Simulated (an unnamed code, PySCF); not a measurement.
# C4H9F at 14 levels of theory: results, times and hardware

C4H9F (SMILES CC(C)CF) has 14 atoms, and is taken here as neutral and with spin multiplicity 1. A run at the CCSD(T)/def2-TZVPP level (281 basis functions) took 4.7 min in the unnamed code, on 4 threads of an Arm Neoverse V1.

Neighbour distances: C–F 1.39 Å, C–C 1.51 to 1.52 Å, C–H 1.09 to 1.10 Å. Single points, run with the unnamed code. Each run used 4 threads of an Arm Neoverse V1.

| Method | Basis | Energy (hartree) | Correlation energy (hartree) | HOMO–LUMO gap (eV) | Dipole (D) | Wall time | Notes |
| --- | --- | --- | --- | --- | --- | --- | --- |
| BLYP-D4 | def2-TZVPP (281 functions) | −257.70445 | – | 7.71 | – | 2.4 s |  |
| revPBE-D4 | def2-TZVPP (281 functions) | −257.73516 | – | 7.80 | – | 2.4 s |  |
| B97M-V | def2-TZVPP (281 functions) | −257.76032 | – | 8.43 | – | 11 s |  |
| r²SCAN-D4 | def2-TZVPP (281 functions) | −257.65104 | – | 8.87 | 1.72 | 5.5 s | also forces |
| HF | def2-mTZVP (122 functions) | −256.22940 | – | – | 2.06 | 0.90 s | also forces |
| HSE06-D4 | def2-TZVPP (281 functions) | −257.49183 | – | 9.38 | – | 3.6 s |  |
| PBE0-D4 | def2-TZVPP (281 functions) | −257.50670 | – | 10.16 | – | 3.1 s |  |
| r²SCAN0-D4 | def2-TZVPP (281 functions) | −257.62728 | – | 10.88 | – | 5.5 s |  |
| B2PLYP | def2-TZVPP (281 functions) | −257.58388 | – | – | – | 6.0 s | 5 frozen orbitals |
| MP2 | def2-QZVPP (555 functions) | −257.28995 | −1.02280 | – | – | 33 s | 5 frozen orbitals |
| RPA@PBE | def2-TZVPP (281 functions) | −257.77171 | −1.56689 | – | – | 6.5 s | 5 frozen orbitals |
| CCSD(T) | def2-TZVPP (281 functions) | −257.29282 | −1.03744 | – | – | 4.7 min | 5 frozen orbitals |

On like hardware and at like settings, B2PLYP/def2-TZVPP took about 2.5 times as long as BLYP-D4/def2-TZVPP, RPA@PBE/def2-TZVPP about 2.8 times and CCSD(T)/def2-TZVPP about 120 times. No ratio to BLYP-D4/def2-TZVPP is drawn for r²SCAN-D4/def2-TZVPP or MP2/def2-QZVPP, since the runs differ in settings.

Another geometry was used too. Neighbour distances: C–F 1.38 Å, C–C 1.52 Å, C–H 1.10 to 1.11 Å. NMR calculations, computed with PySCF 2.14.0 (with in-house routines). Settings: pcSseg-1 (130 functions); density fitting. Hardware for each run: 1 thread of an Arm Neoverse V1.

| Method | Mean C shielding (ppm) | Mean H shielding (ppm) | HOMO–LUMO gap (eV) |
| --- | --- | --- | --- |
| PBE | 138.1 | 29.32 | 7.93 |
| B3LYP | 137.7 | 29.54 | 9.81 |

The CCSD(T)/def2-TZVPP run was launched with `dft run in.yaml --threads 4 --pin off --events-out ev --progress --plain --max-ram 10444MiB`.

Times are wall-clock times, each measured once on a host shared with other jobs, which makes it rough. The times of the unnamed code are those of a development build of December 2026. Unless noted, its times include a search for a lower state from other starts. The results hold for the settings shown, and need not be converged.
